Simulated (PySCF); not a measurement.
# C3H13BNP: results and run times by method

C3H13BNP has 19 atoms, and is taken here as neutral and with spin multiplicity 1. An NMR calculation at the HSE06/pcSseg-1 level (174 basis functions) needed 42 s in PySCF, on 1 thread of an Arm Neoverse V1. Every run below took under a minute.

Neighbour distances include: C–C 1.52 to 1.53 Å, B–N 1.38 Å, B–C 1.59 Å, P–H 1.39 Å. No bond of normal length joins C3H10BN and PH3, which come within 2.49 Å. NMR calculations, run with PySCF 2.14.0 (with in-house routines). Settings: pcSseg-1 (174 functions); density fitting. Hardware for each run: 1 thread of an Arm Neoverse V1.

| Method | Mean C shielding (ppm) | Mean H shielding (ppm) | HOMO–LUMO gap (eV) | Wall time | Notes |
| --- | --- | --- | --- | --- | --- |
| B97-2 | 161.9 | 29.91 | 7.75 | 22 s | also field gradients |
| HSE06 | 161.8 | 29.79 | 7.21 | 42 s |  |
| PBE0 | 162.7 | 29.78 | 7.99 | 23 s | also field gradients |

No ratio to B97-2 is drawn for HSE06 or PBE0, since the runs differ in settings.

Times are wall-clock times, each measured once on a shared host, where other jobs can slow it. Results belong to these settings; their convergence is not shown here.
